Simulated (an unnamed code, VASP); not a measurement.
# NbAs2: results and run times by method

The system is a crystal of composition NbAs2. A run at the HSE06 level (6 atoms, 6×6×2 k mesh) needed 74 s in the unnamed code, on 8 threads of an Intel Xeon Platinum 8488C (Sapphire Rapids).

Cell: 6 atoms, space group C2/m, edges of 4.989, 4.989 and 7.838 Å, angles of 117.5°, 117.5° and 40.1°, 18.22 Å³ per atom. Single points with forces and stress, run with the unnamed code. Settings: no spin polarisation.
- PBE (plane waves to 420 eV with PAW; 8×8×4 mesh; also bands on a path): 4.2 s on 8 threads of an Intel Xeon Platinum 8488C (Sapphire Rapids); no gap, pressure 1.5 GPa, largest force 0.168 eV/Å
- r²SCAN (plane waves to 500 eV with PAW; 8×8×4 mesh; also bands on a path): 7.9 s on 8 threads of an Intel Xeon Platinum 8488C (Sapphire Rapids); no gap, pressure 0.0 GPa, largest force 0.003 eV/Å
- HSE06 (plane waves to 420 eV with PAW; 6×6×2 mesh; also bands on a path and fields on a grid): 74 s on 8 threads of an Intel Xeon Platinum 8488C (Sapphire Rapids); no gap, pressure −2.8 GPa, largest force 0.069 eV/Å
- HSE06 (plane waves to 420 eV with PAW; 6×6×2 mesh; also bands on a path and fields on a grid): 3.9 min on one NVIDIA H100 GPU and 2 threads of an AMD EPYC 7R13 (Zen 3); no gap, pressure −2.8 GPa, largest force 0.069 eV/Å
- PBE0 (plane waves to 420 eV with PAW; 6×6×2 mesh; also fields on a grid): 62 s on 8 threads of an Intel Xeon Platinum 8488C (Sapphire Rapids); gap 0.48 eV, pressure −3.0 GPa, largest force 0.128 eV/Å

No ratio to PBE is drawn for the higher levels, since the runs differ in hardware or settings.

Starting cell: 6 atoms, space group C2, edges of 4.975, 4.975 and 7.792 Å, angles of 117.6°, 117.6° and 39.7°, 17.89 Å³ per atom. Relaxation of cell and atoms, computed with VASP 6.6.1. Settings: plane waves to 550 eV with PAW (As, Nb_sv); a 6×6×4 k mesh; no spin polarisation. r²SCAN result: relaxed volume 18.25 Å³/atom, no gap.

r²SCAN includes a first relaxation with PBE.

The HSE06 (CPU) run was launched with `dft run input.yaml --threads 8 --pin off --max-ram 20275MiB --backend cpu --events-out ev --progress --plain --runs-dir out`.

Each time is the wall time of a single run on a shared host, where other jobs can slow it. Other jobs may have used the GPU too. The times of the unnamed code are those of a development build of December 2026. Gaps are read on the k mesh, which can miss the band edges. The 6×6×2 mesh is coarse, and a denser one would cost more. The results hold for the settings shown, and need not be converged.
